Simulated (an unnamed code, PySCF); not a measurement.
# Timings for C4H7FS2: r²SCAN and more

C4H7FS2 (SMILES CC=CSSCF) has 14 atoms, and is taken here as neutral and with spin multiplicity 1.

Neighbour distances include: S–S 2.03 Å, C–S 1.77 to 1.83 Å, C–F 1.36 Å, C–C 1.32 to 1.49 Å. Single points, computed with the unnamed code. Each one ran with 4 threads of an AMD EPYC 9R45 (Zen 5).

| Method | Basis | Energy (hartree) | Wall time | Notes |
| --- | --- | --- | --- | --- |
| r²SCAN-D4 | def2-SVP (141 functions) | −1052.20140 | 0.62 s | no search from other starts |
| HF | STO-3G (50 functions) | −1038.05382 | 0.10 s |  |

No ratio is drawn from the two times, since the runs differ in settings.

Neighbour distances include: S–S 2.03 Å, C–S 1.77 to 1.83 Å, C–F 1.36 Å, C–C 1.32 to 1.49 Å. NMR calculation, run with PySCF 2.14.0 (with in-house routines). Settings: pcSseg-1 (168 functions); density fitting; PBE0. Result: mean C shielding 90.8 ppm, mean H shielding 27.47 ppm, HOMO–LUMO gap 5.84 eV.

The r²SCAN-D4/def2-SVP run was launched with `dft run input.yaml --threads 4 --pin off --max-ram 7830MiB --events-out events.jsonl --progress --plain --runs-dir runs`.

Times are wall-clock times, each measured once on a shared host, where other jobs can slow it. The unnamed code was a development build of December 2026, and later builds may differ in speed. Unless noted, its times include a search for a lower state from other starts. Results belong to these settings; their convergence is not shown here.
